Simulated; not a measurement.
# La3O2 at 2 levels of theory: results, times and hardware

The system is a crystal of composition La3O2. A run at the r²SCAN level (5 atoms, 12×12×4 k mesh) needed 3.9 min, on 1 thread of an Intel Xeon at 2.5 GHz (Skylake/Cascade Lake).

Cell: 5 atoms, space group P-3m1, edges of 3.689, 3.689 and 9.458 Å, angles of 90°, 90° and 120°, 22.29 Å³ per atom. Single points with forces, stress, bands on a path, DOS, Bader charges, populations and fields on a grid, computed with an electronic-structure code. Settings: a 12×12×4 k mesh; no spin polarisation. Each one ran with 1 thread of an Intel Xeon at 2.5 GHz (Skylake/Cascade Lake).

| Method | Basis | Gap (eV) | Pressure (GPa) | Largest force (eV/Å) | Wall time |
| --- | --- | --- | --- | --- | --- |
| PBE | PAW, 420 eV | none | 0.0 | 0.001 | 2.4 min |
| r²SCAN | PAW, 500 eV | none | −0.4 | 0.132 | 3.9 min |

No cost ratio is given, since the runs differ in settings.

The r²SCAN run was launched with `dft run input.yaml --threads 1 --pin off --max-ram 2560MiB --backend cpu --events-out ev --progress --plain --runs-dir out`.

Each time is the wall time of a single run on a host shared with other jobs, which makes it rough. The times of the program are those of a development build of December 2026. Results belong to these settings; their convergence is not shown here.
